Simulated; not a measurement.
The cost of calculations on Mo3Al2C

The system is a periodic cell of composition Mo3Al2C. A relaxation of cell and atoms at the r²SCAN level (24 atoms, 6×6×6 k mesh) finished in 34 s, on 8 threads of an AMD EPYC 9B45 (Zen 5). Every run below took under a minute.

Starting cell: 24 atoms, space group P4_132, edges of 6.877 Å, angles of 90°, 13.55 Å³ per atom. Relaxations of cell and atoms, run with an electronic-structure code. Settings: a 6×6×6 k mesh; no spin polarisation. Each run used 8 threads of an AMD EPYC 9B45 (Zen 5).

Method      Basis        Relaxed volume (Å³/atom)  Gap (eV)  Wall time  Notes
LDA         PAW, 420 eV  12.99                     none      29 s       also fields on a grid
PBE-D3(BJ)  PAW, 420 eV  13.18                     none      22 s       also fields on a grid
r²SCAN      PAW, 500 eV  13.41                     none      34 s

No ratio to PBE-D3(BJ) is drawn for r²SCAN, since the runs differ in settings.

The r²SCAN run was launched with:
    dft run input.yaml --threads 8 --pin off --max-ram 22528MiB --backend cpu --events-out ev --progress --plain --runs-dir out

Each time is the wall time of a single run on a host shared with other jobs, which makes it rough. The program was a development build of December 2026, and later builds may differ in speed. The results hold for the settings shown, and need not be converged.
